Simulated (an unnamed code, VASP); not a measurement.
# LiTi2P3 at 2 levels of theory: results, times and hardware

The system is a crystal of composition LiTi2P3. A relaxation of cell and atoms at the r²SCAN+rVV10 level (6 atoms, 6×6×6 k mesh) finished in 72 s in the unnamed code, on 2 threads of an AMD EPYC 7R13 (Zen 3).

Starting cell: 6 atoms, space group Cmmm, edges of 6.982, 6.982 and 3.651 Å, angles of 90°, 90° and 140.9°, 18.72 Å³ per atom. Relaxation of cell and atoms, run with the unnamed code. Further output: fields on a grid. Settings: plane waves to 500 eV with PAW; a 6×6×6 k mesh; no spin polarisation. r²SCAN+rVV10 took 72 s on 2 threads of an AMD EPYC 7R13 (Zen 3). Result: relaxed volume 19.72 Å³/atom, no gap.

The cell is the same as at the start above. Single point with forces and stress, run with VASP 6.6.1. Settings: plane waves to 750 eV with PAW (Li_sv, P, Ti_sv); a 6×6×6 k mesh; no spin polarisation; PBEsol. Result: no gap, pressure 0.1 GPa, largest force 0.012 eV/Å.

The r²SCAN+rVV10 run was launched with `dft run input.yaml --threads 2 --pin off --max-ram 18432MiB --backend cpu --events-out ev --progress --plain --runs-dir out`.

Times are wall-clock times, each measured once on a shared host, where other jobs can slow it. The unnamed code was a development build of December 2026, and later builds may differ in speed. The results hold for the settings shown, and need not be converged.
